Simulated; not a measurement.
# W2O5 at 2 levels of theory: results, times and hardware

The system is a crystal of composition W2O5. A relaxation of cell and atoms at the r²SCAN level (14 atoms, 4×2×4 k mesh) finished in 9.0 min, on 1 thread of an Arm Neoverse V2. Every run below took under ten minutes.

Starting cell: 14 atoms, space group Pmmn, edges of 4.034, 12.913 and 3.868 Å, angles of 90°, 14.39 Å³ per atom. Relaxations of cell and atoms, run with an electronic-structure code. Settings: a 4×2×4 k mesh.
- PBE (plane waves to 420 eV with PAW; no spin polarisation): 3.6 min on 1 thread of an Arm Neoverse V1; relaxed volume 13.48 Å³/atom, no gap
- r²SCAN (plane waves to 500 eV with PAW; spin-polarised; also populations): 9.0 min on 1 thread of an Arm Neoverse V2; relaxed volume 13.20 Å³/atom, no gap, net moment 2.27 μB

No ratio is drawn from the two times, since the runs differ in hardware and settings.

The r²SCAN run was launched with `dft run input.yaml --threads 1 --pin off --max-ram 3072MiB --backend cpu --events-out ev --progress --plain --runs-dir out`.

Times are wall-clock times, each measured once on a host shared with other jobs, which makes it rough. The times of the program are those of a development build of December 2026. Some runs may not have reached the lowest state. Results belong to these settings; their convergence is not shown here.
